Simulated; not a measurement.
# What HF and r²SCAN cost for CH4FGe

CH4FGe has 7 atoms, and is taken here with a charge of −1 and with spin multiplicity 1. A run at the r²SCAN-D4/def2-SVPD level (113 basis functions) took 1.4 s, on 2 threads of an Arm Neoverse V2. Every run below took under ten seconds.

Neighbour distances: Ge–F 1.97 Å, Ge–C 2.08 Å, C–H 1.09 to 1.10 Å. No bond of normal length joins CH3FGe and H, which come within 1.93 Å. Single points, computed with an electronic-structure code. Each run used 2 threads of an Arm Neoverse V2.
- r²SCAN-D4 (def2-SVPD, 113 functions; no search from other starts): 1.4 s; energy −2216.97112 hartree
- HF (STO-3G, 32 functions): 0.10 s; energy −2189.30447 hartree

No ratio is drawn from the two times, since the runs differ in settings.

The r²SCAN-D4/def2-SVPD run was launched with `dft run input.yaml --threads 2 --pin off --max-ram 4350MiB --events-out events.jsonl --progress --plain --runs-dir runs`.

Each time is the wall time of a single run on a shared host, where other jobs can slow it. The program was a development build of December 2026, and later builds may differ in speed. Unless noted, its times include a search for a lower state from other starts. Results belong to these settings; their convergence is not shown here.
